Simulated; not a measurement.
# What LDA and CCSD(T) cost for CrN2O8

CrN2O8 has 11 atoms, and is taken here as neutral and with spin multiplicity 1. A run at the CCSD(T)/def2-TZVPP level (374 basis functions) needed 66 s, on one NVIDIA H100 GPU and 4 threads of an AMD EPYC 7R13 (Zen 3). Every run below took under five minutes.

Neighbour distances: Cr–O 1.54 to 2.21 Å, Cr–N 2.48 Å, N–O 1.18 to 1.32 Å. Single points, computed with an electronic-structure code. Each run used one NVIDIA H100 GPU and 4 threads of an AMD EPYC 7R13 (Zen 3).

| Method | Basis | Energy (hartree) | Correlation energy (hartree) | HOMO–LUMO gap (eV) | Dipole (D) | Wall time | Notes |
| --- | --- | --- | --- | --- | --- | --- | --- |
| LDA | def2-TZVPP (374 functions) | −1748.73969 | – | 2.62 | – | 4.1 s |  |
| BLYP-D4 | def2-TZVPP (374 functions) | −1755.99023 | – | 2.63 | – | 3.2 s |  |
| B97M-V | def2-TZVPP (374 functions) | −1755.47362 | – | 3.02 | – | 4.5 s |  |
| r²SCAN-D4 | def2-TZVPP (374 functions) | −1755.60916 | – | 2.92 | 0.38 | 4.2 s | also forces |
| HSE06-D4 | def2-TZVPP (374 functions) | −1754.88974 | – | 4.22 | – | 4.2 s |  |
| PBE0-D4 | def2-TZVPP (374 functions) | −1754.92642 | – | 5.00 | – | 3.2 s |  |
| ωB97X-V | def2-TZVPP (374 functions) | −1755.47525 | – | 9.56 | – | 5.5 s |  |
| PBE-QIDH | def2-TZVPP (374 functions) | −1754.72719 | – | – | – | 6.0 s | 15 frozen orbitals |
| MP2 | def2-QZVPP (663 functions) | −1754.38617 | −3.50198 | – | – | 20 s | 15 frozen orbitals |
| RPA@PBE | def2-TZVPP (374 functions) | −1755.05342 | −4.44911 | – | – | 10 s | 15 frozen orbitals |
| CCSD(T) | def2-TZVPP (374 functions) | −1754.00618 | −3.17559 | – | – | 66 s | 15 frozen orbitals |

No ratio to LDA/def2-TZVPP is drawn for the higher levels, because of different settings or a GPU on a shared host.

The CCSD(T)/def2-TZVPP run was launched with `dft run in.yaml --threads 4 --pin off --events-out ev --progress --plain --max-ram 66560MiB --backend cuda --devices 0, --max-vram 37GiB`.

Times are wall-clock times, each measured once on a shared host, where other jobs can slow it. Other jobs may have used the GPU too. The times of the program are those of a development build of December 2026. Unless noted, its times include a search for a lower state from other starts. Results belong to these settings; their convergence is not shown here.
